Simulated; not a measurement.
# How long does HSE06 take for WCl4F2?

The system is a crystal of composition WCl4F2. A run at the HSE06 level (7 atoms, 4×4×4 k mesh) took 21 min, on 1 thread of an AMD EPYC 9R45 (Zen 5).

Cell: 7 atoms, space group I4/mmm, edges of 6.671 Å, angles of 112.4°, 112.4° and 103.7°, 32.40 Å³ per atom. Single points, computed with an electronic-structure code. Settings: plane waves to 420 eV with PAW; no spin polarisation. Hardware for each run: 1 thread of an AMD EPYC 9R45 (Zen 5).
- PBE (6×6×6 mesh; started from an earlier run; also analysis of states): 5.2 s; gap 1.70 eV
- PBEsol (6×6×6 mesh; also forces, stress, bands on a path, DOS, Bader charges and populations): 54 s; gap 1.68 eV, pressure −1.3 GPa, largest force 0.452 eV/Å
- HSE06 (4×4×4 mesh; also forces, stress, bands on a path, DOS, populations and fields on a grid): 21 min; gap 2.66 eV, pressure −1.8 GPa, largest force 0.859 eV/Å

No ratio to PBE is drawn for HSE06, since the runs differ in settings.

The HSE06 run was launched with `dft run input.yaml --threads 1 --pin off --max-ram 2560MiB --backend cpu --events-out ev --progress --plain --runs-dir out`.

Each time is the wall time of a single run on a shared host, where other jobs can slow it. The program was a development build of December 2026, and later builds may differ in speed. Gaps are read on the k mesh, which can miss the band edges. Results belong to these settings; their convergence is not shown here.
